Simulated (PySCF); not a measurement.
# The cost of calculations on C4H10O2P

C4H10O2P (SMILES CCP(=O)([O-])CC) has 17 atoms, and is taken here with a charge of −1 and with spin multiplicity 1. An NMR calculation at the PBE0/pcSseg-1 level (176 basis functions) needed 25 s in PySCF, on 1 thread of an Intel Xeon Platinum 8488C (Sapphire Rapids).

Neighbour distances: P–O 1.49 Å, C–P 1.88 Å, C–C 1.51 Å, C–H 1.09 Å. NMR calculations, computed with PySCF 2.14.0 (with in-house routines). Settings: density fitting. Hardware for each run: 1 thread of an Intel Xeon Platinum 8488C (Sapphire Rapids).
- revPBE (6-31G, 87 functions; continuum solvent, acetone; also field gradients): 22 s; mean C shielding 177.6 ppm, mean H shielding 32.04 ppm, HOMO–LUMO gap 6.56 eV
- PBE0 (pcSseg-1, 176 functions; also field gradients): 25 s; mean C shielding 166.6 ppm, mean H shielding 30.71 ppm, HOMO–LUMO gap 7.13 eV
- mPW1PW91 (def2-SVP, 152 functions): 16 s; mean C shielding 175.5 ppm, mean H shielding 30.94 ppm, HOMO–LUMO gap 7.30 eV

No ratio to revPBE/6-31G is drawn for PBE0/pcSseg-1 or mPW1PW91/def2-SVP, since the runs differ in settings.

Each time is the wall time of a single run on a shared host, where other jobs can slow it. Results belong to these settings; their convergence is not shown here.
